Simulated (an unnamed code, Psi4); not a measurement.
# CuNH2 at 13 levels of theory: results, times and hardware

CuNH2 has 4 atoms, and is taken here with a charge of +1 and with spin multiplicity 2. A run at the CCSDT(Q)/def2-SVP level (55 basis functions) took 23 s in the unnamed code, on one NVIDIA H100 GPU and 2 threads of an AMD EPYC 7R13 (Zen 3).

Neighbour distances: Cu–N 1.84 Å, N–H 1.02 Å. Single points, computed with the unnamed code. Settings: def2-SVP (55 functions); unrestricted.

| Method | Energy (hartree) | Correlation energy (hartree) | Wall time | Hardware | Notes |
| --- | --- | --- | --- | --- | --- |
| PBE | −1695.56901 | – | 7.5 s | 1 thread, AMD EPYC 7R13 (Zen 3) |  |
| r²SCAN | −1695.84393 | – | 6.0 s | 1 thread, AMD EPYC 7R13 (Zen 3) |  |
| HF | −1694.03161 | – | 1.4 s | 1 thread, AMD EPYC 7R13 (Zen 3) |  |
| B3LYP | −1695.93425 | – | 2.0 s | 1 thread, AMD EPYC 7R13 (Zen 3) |  |
| PBE0 | −1695.58068 | – | 1.6 s | 1 thread, AMD EPYC 7R13 (Zen 3) |  |
| ωB97M-V | −1695.77255 | – | 6.5 s | 1 thread, AMD EPYC 7R13 (Zen 3) |  |
| B2PLYP | −1695.49778 | – | 2.4 s | 1 thread, AMD EPYC 7R13 (Zen 3) | 10 frozen orbitals |
| RPA@PBE | −1694.61091 | −0.63277 | 10 s | 1 thread, AMD EPYC 7R13 (Zen 3) | 10 frozen orbitals |
| CCSD(T) | −1694.46512 | −0.43351 | 22 s | 1 thread, AMD EPYC 7R13 (Zen 3) | 10 frozen orbitals |
| CCSDT(Q) | −1694.46388 | −0.43226 | 23 s | 1 × NVIDIA H100 + 2 threads, AMD EPYC 7R13 (Zen 3) | 10 frozen orbitals |

No ratio to PBE is drawn for the higher levels, because of different hardware or searches for a lower state. CCSDT(Q) lies 1.24 millihartree above CCSD(T).

Another geometry was used too. Neighbour distances: Cu–N 1.83 Å, N–H 1.02 Å. Single points, computed with Psi4 1.11. Settings: aug-cc-pVDZ (100 functions); unrestricted.

| Method | Energy (hartree) | Correlation energy (hartree) | Hardware | Notes |
| --- | --- | --- | --- | --- |
| HF | −1694.32578 | – | 1 thread, Intel Xeon 6975P-C (Granite Rapids) |  |
| ωB97M-V | −1696.08073 | – | 1 thread, Intel Xeon Platinum 8259CL (Cascade Lake) |  |
| DSD-PBEP86 | −1695.53000 | – | 1 thread, Intel Xeon Platinum 8488C (Sapphire Rapids) | 6 frozen orbitals; density fitting for correlation |
| MP2 | −1695.16864 | −0.84286 | 1 thread, Intel Xeon 6975P-C (Granite Rapids) | 6 frozen orbitals |
| MP3 | −1695.00311 | −0.67732 | 1 thread, Intel Xeon Platinum 8488C (Sapphire Rapids) | 6 frozen orbitals |

No ratio to HF is drawn for the higher levels, since the runs differ in hardware or settings.

The CCSDT(Q)/def2-SVP run was launched with `dft run in.yaml --threads 2 --pin off --events-out ev --progress --plain --max-ram 16896MiB --backend cuda --devices 0, --max-vram 18GiB`.

Each time is the wall time of a single run on a host shared with other jobs, which makes it rough. Other jobs may have used the GPU too. The times of the unnamed code are those of a development build of December 2026. Unless noted, its times include a search for a lower state from other starts. Results belong to these settings; their convergence is not shown here.
